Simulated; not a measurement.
# The cost of calculations on CH2CuKOSi

CH2CuKOSi has 7 atoms, and is taken here as neutral and with spin multiplicity 1. A run at the CCSD(T)/def2-SVP level (111 basis functions) finished in 24 s, on 2 threads of an Arm Neoverse V1. Every run below took under a minute.

Neighbour distances include: K–Cu 3.44 Å, Cu–Si 2.27 Å, K–Si 3.36 Å, K–O 2.38 Å. Single points, computed with an electronic-structure code. Hardware for each run: 2 threads of an Arm Neoverse V1.

| Method | Basis | Energy (hartree) | Correlation energy (hartree) | HOMO–LUMO gap (eV) | Dipole (D) | Wall time | Notes |
| --- | --- | --- | --- | --- | --- | --- | --- |
| PBE0 | def2-TZVPD (222 functions) | −2643.90894 | – | 2.84 | 10.95 | 13 s | also forces |
| MP2 | def2-TZVPP (229 functions) | −2642.55339 | −1.57518 | – | – | 11 s | 17 frozen orbitals |
| CCSD(T) | def2-SVP (111 functions) | −2641.30887 | −0.88944 | – | – | 24 s | 17 frozen orbitals |

No ratio to PBE0/def2-TZVPD is drawn for MP2/def2-TZVPP or CCSD(T)/def2-SVP, since the runs differ in settings.

Another geometry was used too. Neighbour distances include: K–Cu 2.88 Å, Cu–Si 2.30 Å, K–Si 3.26 Å, K–O 2.23 Å. Single point, computed with an electronic-structure code. Settings: def2-SVP (111 functions); no search from other starts. r²SCAN-D4 took 3.6 s on 2 threads of an Arm Neoverse V1. Result: energy −2643.83865 hartree.

The CCSD(T)/def2-SVP run was launched with `dft run input.yaml --threads 2 --pin off --max-ram 4350MiB --events-out events.jsonl --progress --plain --runs-dir runs`.

Each time is the wall time of a single run on a shared host, where other jobs can slow it. The times of the program are those of a development build of December 2026. Unless noted, its times include a search for a lower state from other starts. The results hold for the settings shown, and need not be converged.
